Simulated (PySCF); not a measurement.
# Timings for C3H5Cl3Sn: PBE, CCSD(T) and more

C3H5Cl3Sn has 12 atoms, and is taken here as neutral and with spin multiplicity 1. A run at the CCSD(T)/def2-SVP level (147 basis functions) took 56 s in PySCF, on 8 threads of an AMD EPYC 9R45 (Zen 5). Every run below took under a minute.

Neighbour distances: Sn–Cl 2.31 Å, Sn–C 2.15 Å, C–C 1.33 to 1.48 Å, C–H 1.08 to 1.09 Å. Single points, run with PySCF 2.14.0. Settings: density fitting; core potential. Each run used 8 threads of an AMD EPYC 9R45 (Zen 5).

| Method | Basis | Energy (hartree) | Correlation energy (hartree) | HOMO–LUMO gap (eV) | Dipole (D) | Wall time | Notes |
| --- | --- | --- | --- | --- | --- | --- | --- |
| PBE-D4 | def2-TZVPP (339 functions) | −1711.72752 | – | 3.64 | 3.43 | 13 s |  |
| SVWN5 | def2-TZVPP (339 functions) | −1706.57455 | – | 3.55 | 3.47 | 10 s |  |
| r²SCAN-D4 | def2-TZVPP (339 functions) | −1712.36682 | – | 4.02 | 3.53 | 22 s |  |
| B3LYP-D4 | def2-TZVPP (339 functions) | −1712.58367 | – | 5.09 | 3.49 | 10 s |  |
| PBE0-D4 | def2-TZVPP (339 functions) | −1711.86229 | – | 5.58 | 3.47 | 9.3 s |  |
| ωB97M-V | def2-TZVPP (339 functions) | −1712.27187 | – | 9.67 | 3.36 | 36 s |  |
| PBE-QIDH | def2-TZVPP (339 functions) | −1711.38776 | – | – | – | 9.9 s | 22 frozen orbitals |
| MP2 | def2-TZVPP (339 functions) | −1709.95392 | −1.37327 | – | – | 4.5 s | 22 frozen orbitals |
| CCSD(T) | def2-SVP (147 functions) | −1708.96828 | −1.00347 | – | – | 56 s | 22 frozen orbitals |

With matching settings and hardware, ωB97M-V/def2-TZVPP took about 2.8 times as long as PBE-D4/def2-TZVPP, PBE-QIDH/def2-TZVPP about 0.79 times and MP2/def2-TZVPP about 0.36 times. A ratio under one can come from fewer iterations or a quieter host. No ratio to PBE-D4/def2-TZVPP is drawn for CCSD(T)/def2-SVP, since the runs differ in settings.

The CCSD(T)/def2-SVP run was launched with `python input.py`.

Times are wall-clock times, each measured once on a host shared with other jobs, which makes it rough. Results belong to these settings; their convergence is not shown here.
